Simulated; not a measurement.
What HF and r²SCAN cost for CaGaBH2

CaGaBH2 has 5 atoms, and is taken here as neutral and with spin multiplicity 1. A run at the r²SCAN-D4/def2-SVP level (80 basis functions) took 2.5 s, on 2 threads of an Arm Neoverse V1.

Neighbour distances: Ca–Ga 2.86 Å, Ga–B 2.19 Å, Ca–B 2.37 Å, B–H 1.21 Å. No bond of normal length joins CaGaBH and H, which come within 2.46 Å. Single points, computed with an electronic-structure code. Each run used 2 threads of an Arm Neoverse V1.

Method     Basis                    Energy (hartree)  Wall time  Notes
r²SCAN-D4  def2-SVP (80 functions)  −2627.89801       2.5 s      no search from other starts
HF         STO-3G (38 functions)    −2596.04085       1.2 s

No cost ratio is given, since the runs differ in settings.

The r²SCAN-D4/def2-SVP run was launched with:
    dft run input.yaml --threads 2 --pin off --max-ram 4350MiB --events-out events.jsonl --progress --plain --runs-dir runs

Each time is the wall time of a single run on a shared host, where other jobs can slow it. The times of the program are those of a development build of December 2026. Unless noted, its times include a search for a lower state from other starts. Results belong to these settings; their convergence is not shown here.
